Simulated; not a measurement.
# Ba2InSbSe5: results and run times by method

The system is a crystal of composition Ba2InSbSe5. A run at the PBE0 level (18 atoms, 4×4×2 k mesh) finished in 7.4 min, on 6 threads of an Intel Xeon 6975P-C (Granite Rapids).

Cell: 18 atoms, space group Cmc2_1, edges of 9.846, 9.846 and 13.270 Å, angles of 90°, 90° and 154.6°, 30.60 Å³ per atom. Single points with forces, stress, DOS, Bader charges, populations and fields on a grid, run with an electronic-structure code. Settings: no spin polarisation. Each run used 6 threads of an Intel Xeon 6975P-C (Granite Rapids).
- r²SCAN (plane waves to 500 eV with PAW (an earlier set); 8×8×2 mesh; also bands on a path): 3.3 min; gap 1.15 eV, pressure 0.0 GPa, largest force 0.006 eV/Å
- PBE0 (plane waves to 420 eV with PAW (an earlier set); 4×4×2 mesh): 7.4 min; gap 2.14 eV, pressure −0.4 GPa, largest force 0.121 eV/Å

No ratio is drawn from the two times, since the runs differ in settings.

Starting cell: 18 atoms, space group Cmc2_1, edges of 9.725, 9.725 and 13.034 Å, angles of 90°, 90° and 154.4°, 29.56 Å³ per atom. Relaxation of cell and atoms, computed with an electronic-structure code. Settings: plane waves to 500 eV with PAW (an earlier set); a 6×6×2 k mesh; no spin polarisation. r²SCAN took 4.7 min on 6 threads of an Intel Xeon 6975P-C (Granite Rapids). Result: relaxed volume 30.60 Å³/atom, gap 1.22 eV.

The PBE0 run was launched with `dft run input.yaml --threads 6 --pin off --max-ram 14336MiB --backend cpu --events-out ev --progress --plain --runs-dir out`.

Times are wall-clock times, each measured once on a shared host, where other jobs can slow it. The program was a development build of December 2026, and later builds may differ in speed. Gaps are read on the k mesh, which can miss the band edges. Results belong to these settings; their convergence is not shown here.
